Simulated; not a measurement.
# What PBE and HSE06 cost for InAl31O47

The system is a supercell of composition InAl31O47 with a charge of +2 per cell. A run at the HSE06 level (79 atoms, 1×1×1 k mesh) needed 8.1 s, on one NVIDIA H100 GPU and 4 threads of an AMD EPYC 7R13 (Zen 3). Every run below took under ten seconds.

Cell: 79 atoms, edges of 10.361 Å, angles of 55.3°, 8.87 Å³ per atom. Single points with forces, run with an electronic-structure code. Settings: no spin polarisation. Hardware for each run: one NVIDIA H100 GPU and 4 threads of an AMD EPYC 7R13 (Zen 3).
- PBE (plane waves to 420 eV with PAW (an earlier set); 1×1×1 shifted mesh): 2.5 s; gap 3.53 eV, largest force 0.029 eV/Å
- r²SCAN (plane waves to 500 eV with PAW (an earlier set); 1×1×1 mesh): 2.4 s; gap 3.88 eV, largest force 0.220 eV/Å
- HSE06 (plane waves to 420 eV with PAW (an earlier set); 1×1×1 mesh): 8.1 s; gap 4.95 eV, largest force 0.379 eV/Å

No ratio to PBE is drawn for r²SCAN or HSE06, since the runs differ in settings.

Times are wall-clock times, each measured once on a host shared with other jobs, which makes it rough. Other jobs may have used the GPU too. The program was a development build of December 2026, and later builds may differ in speed. Gaps lie between the cell's highest filled and lowest empty level on the k mesh. The 1×1×1 mesh is coarse, and a denser one would cost more. Results belong to these settings; their convergence is not shown here.
